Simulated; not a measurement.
# CuPS: results and run times by method

CuPS (SMILES S=[P][Cu]) has 3 atoms, and is taken here as neutral and with spin multiplicity 3, which need not be its ground state. A run at the PBE0/def2-TZVPD level (137 basis functions) needed 15 s, on 1 thread of an Intel Xeon at 2.5 GHz (Skylake/Cascade Lake). Every run below took under a minute.

Neighbour distances: Cu–P 2.18 Å, P–S 1.96 Å. Single point, computed with an electronic-structure code. Settings: def2-TZVPD (137 functions); unrestricted. PBE0 took 15 s on 1 thread of an Intel Xeon at 2.5 GHz (Skylake/Cascade Lake). Result: energy −2379.56977 hartree.

Another geometry was used too. Neighbour distances: Cu–P 2.25 Å, P–S 1.95 Å. Single point, computed with an electronic-structure code. Settings: def2-SVP (67 functions); unrestricted; no search from other starts. r²SCAN-D4 took 10 s on 1 thread of an Intel Xeon at 2.5 GHz (Skylake/Cascade Lake). Result: energy −2379.51248 hartree.

A busy host probably lengthened the run of r²SCAN-D4.

The PBE0/def2-TZVPD run was launched with `dft run input.yaml --threads 1 --pin off --max-ram 2610MiB --events-out events.jsonl --progress --plain --runs-dir runs`.

Times are wall-clock times, each measured once on a shared host, where other jobs can slow it. The times of the program are those of a development build of December 2026. Unless noted, its times include a search for a lower state from other starts. The results hold for the settings shown, and need not be converged.
